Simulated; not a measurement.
# How long does BHLYP take for C2H4ClOSi?

C2H4ClOSi has 9 atoms, and is taken here with a charge of +1 and with spin multiplicity 1. A run at the BHLYP-D3(BJ)-ATM/aug-cc-pVTZ level (330 basis functions) took 9.0 s, on 4 threads of an AMD EPYC 9R45 (Zen 5). Every run below took under ten seconds.

Neighbour distances include: Si–Cl 2.07 Å, Si–O 1.64 Å, Si–C 1.84 Å, C–C 1.33 Å. Single points, run with an electronic-structure code. Settings: unrestricted. Hardware for each run: 4 threads of an AMD EPYC 9R45 (Zen 5).
- BLYP-D3(BJ) (x2c-TZVPPall, 233 functions; also forces): 1.4 s; energy −905.47406 hartree
- BHLYP-D3(BJ)-ATM (aug-cc-pVTZ, 330 functions): 9.0 s; energy −903.30034 hartree

No ratio is drawn from the two times, since the runs differ in settings.

The BHLYP-D3(BJ)-ATM/aug-cc-pVTZ run was launched with `dft run in.yaml --threads 4 --pin off --events-out ev --progress --plain --max-ram 10444MiB`.

Times are wall-clock times, each measured once on a shared host, where other jobs can slow it. The times of the program are those of a development build of December 2026. Unless noted, its times include a search for a lower state from other starts. The results hold for the settings shown, and need not be converged.
